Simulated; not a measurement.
# CHB2: results and run times by method

CHB2 (SMILES B#C[BH]) has 4 atoms, and is taken here as neutral and with spin multiplicity 2. A run at the CCSD(T)/def2-TZVPP level (107 basis functions) finished in 6.0 s, on 2 threads of an Intel Xeon Platinum 8375C (Ice Lake).

Neighbour distances: B–C 1.36 Å, B–H 1.17 Å. Single points, computed with an electronic-structure code. Settings: unrestricted. Each run used 2 threads of an Intel Xeon Platinum 8375C (Ice Lake).

| Method | Basis | Energy (hartree) | Correlation energy (hartree) | Dipole (D) | Wall time | Notes |
| --- | --- | --- | --- | --- | --- | --- |
| PBE0 | def2-TZVPD (120 functions) | −88.13015 | – | 0.51 | 1.5 s | also forces |
| CCSD(T) | def2-TZVPP (107 functions) | −88.02592 | −0.33289 | – | 6.0 s | 3 frozen orbitals |

No ratio is drawn from the two times, since the runs differ in settings. ⟨S²⟩ of the unrestricted determinant reaches 1.03, against 0.75 for a pure spin state. The T1 diagnostic reaches 0.049, so coupled cluster is less dependable here than usual.

Another geometry was used too. Neighbour distances: B–C 1.37 Å, B–H 1.15 Å. Single point, computed with an electronic-structure code. Settings: def2-SVP (47 functions); unrestricted; no search from other starts. r²SCAN-D4 took 0.68 s on 2 threads of an Intel Xeon Platinum 8375C (Ice Lake). Result: energy −88.10275 hartree.

The CCSD(T)/def2-TZVPP run was launched with `dft run input.yaml --threads 2 --pin off --max-ram 4350MiB --events-out events.jsonl --progress --plain --runs-dir runs`.

Times are wall-clock times, each measured once on a shared host, where other jobs can slow it. The program was a development build of December 2026, and later builds may differ in speed. Unless noted, its times include a search for a lower state from other starts. The results hold for the settings shown, and need not be converged.
